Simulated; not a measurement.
Timings for Hf4Te: PBE and r²SCAN

The system is a crystal of composition Hf4Te. A run at the r²SCAN level (5 atoms, 12×12×12 k mesh) needed 2.3 min, on 1 thread of an Intel Xeon at 2.7 GHz. Every run below took under five minutes.

Cell: 5 atoms, space group I4/mmm, edges of 8.409 Å, angles of 154.4°, 154.4° and 36.6°, 22.25 Å³ per atom. Single points with forces and stress, computed with an electronic-structure code. Settings: a 12×12×12 k mesh; no spin polarisation. Each run used 1 thread of an Intel Xeon at 2.7 GHz.

Method  Basis        Gap (eV)  Pressure (GPa)  Largest force (eV/Å)  Wall time  Notes
PBE     PAW, 420 eV  none      0.0             0.007                 4.0 min    also bands on a path, DOS, Bader charges, populations and fields on a grid
r²SCAN  PAW, 500 eV  none      −1.3            0.065                 2.3 min

No cost ratio is given, since the runs differ in settings.

The r²SCAN run was launched with:
    dft run input.yaml --threads 1 --pin off --max-ram 2560MiB --backend cpu --events-out ev --progress --plain --runs-dir out

Each time is the wall time of a single run on a host shared with other jobs, which makes it rough. The times of the program are those of a development build of December 2026. The results hold for the settings shown, and need not be converged.
